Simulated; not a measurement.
# How long does HSE06 take for B16CP16?

The system is a supercell of composition B16CP16. A run at the HSE06 level (33 atoms, 1×1×1 shifted k mesh) finished in 8.0 s, on one NVIDIA H100 GPU and 2 threads of an AMD EPYC 7R13 (Zen 3), building on an earlier run. Every run below took under ten seconds.

Cell: 33 atoms, edges of 7.878 Å, angles of 109.5°, 11.40 Å³ per atom. Single points with forces, computed with an electronic-structure code. Settings: a 1×1×1 shifted k mesh; no spin polarisation. Hardware for each run: one NVIDIA H100 GPU and 2 threads of an AMD EPYC 7R13 (Zen 3).
- LDA (plane waves to 420 eV with PAW (an earlier set)): 2.9 s; gap 0.32 eV, largest force 0.225 eV/Å
- PBE (plane waves to 550 eV with PAW (an earlier set)): 3.6 s; gap 0.34 eV, largest force 0.024 eV/Å
- r²SCAN (plane waves to 500 eV with PAW (an earlier set)): 4.0 s; gap 0.40 eV, largest force 0.308 eV/Å
- HSE06 (plane waves to 420 eV with PAW (an earlier set); started from an earlier run; also populations and analysis of states): 8.0 s; largest force 0.333 eV/Å

No ratio to PBE is drawn for r²SCAN or HSE06, since the runs differ in settings. At one k point in this cell, the results of HSE06 may be off.

Each time is the wall time of a single run on a shared host, where other jobs can slow it. Other jobs may have used the GPU too. The program was a development build of December 2026, and later builds may differ in speed. Gaps lie between the cell's highest filled and lowest empty level on the k mesh. The 1×1×1 mesh is coarse, and a denser one would cost more. Results belong to these settings; their convergence is not shown here.
